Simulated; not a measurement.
# The cost of calculations on Hf31CuO63

The system is a supercell of composition Hf31CuO63 with a charge of +1 per cell. A run at the HSE06 level (95 atoms, 1×1×1 k mesh) took 65 s, on one NVIDIA H100 GPU and 4 threads of an AMD EPYC 7R13 (Zen 3), building on an earlier run. Every run below took under five minutes.

Cell: 95 atoms, edges of 10.323, 10.425 and 10.705 Å, angles of 90°, 99.7° and 90°, 11.96 Å³ per atom. Single points with forces, run with an electronic-structure code. Settings: a 1×1×1 k mesh; no spin polarisation. Hardware for each run: one NVIDIA H100 GPU and 4 threads of an AMD EPYC 7R13 (Zen 3).
- PBE (plane waves to 420 eV with PAW (an earlier set); started from an earlier run): 2.3 s; gap 0.80 eV, largest force 0.023 eV/Å
- r²SCAN (plane waves to 500 eV with PAW (an earlier set)): 5.6 s; gap 0.99 eV, largest force 0.237 eV/Å
- HSE06 (plane waves to 420 eV with PAW (an earlier set); started from an earlier run; also populations and analysis of states): 65 s; gap 2.02 eV, largest force 0.578 eV/Å

No ratio to PBE is drawn for r²SCAN or HSE06, since the runs differ in settings. From PBE to HSE06 the gap goes from 0.80 to 2.02 eV.

Each time is the wall time of a single run on a host shared with other jobs, which makes it rough. Other jobs may have used the GPU too. The program was a development build of December 2026, and later builds may differ in speed. Gaps lie between the cell's highest filled and lowest empty level on the k mesh. The results hold for the settings shown, and need not be converged.
